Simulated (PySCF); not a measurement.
# C4H9ClSi at 2 levels of theory: results, times and hardware

C4H9ClSi (SMILES C=C(C[SiH3])CCl) has 15 atoms, and is taken here as neutral and with spin multiplicity 1. An NMR calculation at the PBE0/pcSseg-1 level (161 basis functions) took 22 s in PySCF, on 1 thread of an Intel Xeon Platinum 8488C (Sapphire Rapids). Every run below took under five minutes.

Neighbour distances include: C–Cl 1.80 Å, Si–C 1.91 Å, C–C 1.33 to 1.49 Å, Si–H 1.46 Å. NMR calculations, run with PySCF 2.14.0 (with in-house routines). Settings: density fitting. Each one ran with 1 thread of an Intel Xeon Platinum 8488C (Sapphire Rapids).
- PBE0 (pcSseg-1, 161 functions; also field gradients): 22 s; mean C shielding 100.2 ppm, mean H shielding 27.87 ppm, HOMO–LUMO gap 6.92 eV
- ωB97X (def2-TZVP, 252 functions): 63 s; mean C shielding 105.3 ppm, mean H shielding 28.16 ppm, HOMO–LUMO gap 11.29 eV

No cost ratio is given, since the runs differ in settings.

Times are wall-clock times, each measured once on a host shared with other jobs, which makes it rough. Results belong to these settings; their convergence is not shown here.
